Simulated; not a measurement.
# What MP2 and CCSD(T) cost for C3H6ClGaO

C3H6ClGaO (SMILES [CH3][Ga]([Cl])[CH2]C=O) has 12 atoms, and is taken here as neutral and with spin multiplicity 1. A run at the CCSD(T)/def2-SVP level (136 basis functions) finished in 18 s, on 2 threads of an Intel Xeon 6975P-C (Granite Rapids). Every run below took under a minute.

Neighbour distances include: Ga–Cl 2.17 Å, Ga–C 1.94 to 1.99 Å, C–O 1.21 Å, C–C 1.48 Å. Single points, computed with an electronic-structure code. Hardware for each run: 2 threads of an Intel Xeon 6975P-C (Granite Rapids).
- MP2 (def2-TZVPP, 298 functions; 18 frozen orbitals): 12 s; energy −2576.00974 hartree, correlation energy −1.14790 hartree
- CCSD(T) (def2-SVP, 136 functions; 18 frozen orbitals): 18 s; energy −2575.24040 hartree, correlation energy −1.00673 hartree

No cost ratio is given, since the runs differ in settings.

The CCSD(T)/def2-SVP run was launched with `dft run input.yaml --threads 2 --pin off --max-ram 5220MiB --events-out events.jsonl --progress --plain --runs-dir runs`.

Each time is the wall time of a single run on a host shared with other jobs, which makes it rough. The program was a development build of December 2026, and later builds may differ in speed. Unless noted, its times include a search for a lower state from other starts. Results belong to these settings; their convergence is not shown here.
